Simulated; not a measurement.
# What PBE and r²SCAN cost for Gd2CCl2

The system is a slab of composition Gd2CCl2. A run at the r²SCAN level (5 atoms, 12×12×1 k mesh) needed 32 s, on 4 threads of an Intel Xeon 6975P-C (Granite Rapids). Every run below took under five minutes.

Cell: 5 atoms, edges of 3.734, 3.734 and 36.794 Å, angles of 90°, 90° and 120°. Single points with forces, stress, bands on a path and populations, run with an electronic-structure code. Settings: a 12×12×1 k mesh.
- PBE-D3(BJ)+SOC (plane waves to 420 eV with fully relativistic PAW; noncollinear spin; also fields on a grid): 4.2 min on 4 threads of an Arm Neoverse V2; gap 0.48 eV, largest force 0.011 eV/Å
- r²SCAN (plane waves to 500 eV with PAW; spin-polarised): 32 s on 4 threads of an Intel Xeon 6975P-C (Granite Rapids); gap 0.68 eV, largest force 0.075 eV/Å, net moment 14.00 μB

No cost ratio is given, since the runs differ in hardware and settings.

The r²SCAN run was launched with `dft run input.yaml --threads 4 --pin off --max-ram 10240MiB --backend cpu --events-out ev --progress --plain --runs-dir out`.

Times are wall-clock times, each measured once on a shared host, where other jobs can slow it. The times of the program are those of a development build of December 2026. With spin, its times can include a search for a lower state. Gaps lie between the cell's highest filled and lowest empty level on the k mesh. Some runs may not have reached the lowest state. Results belong to these settings; their convergence is not shown here.
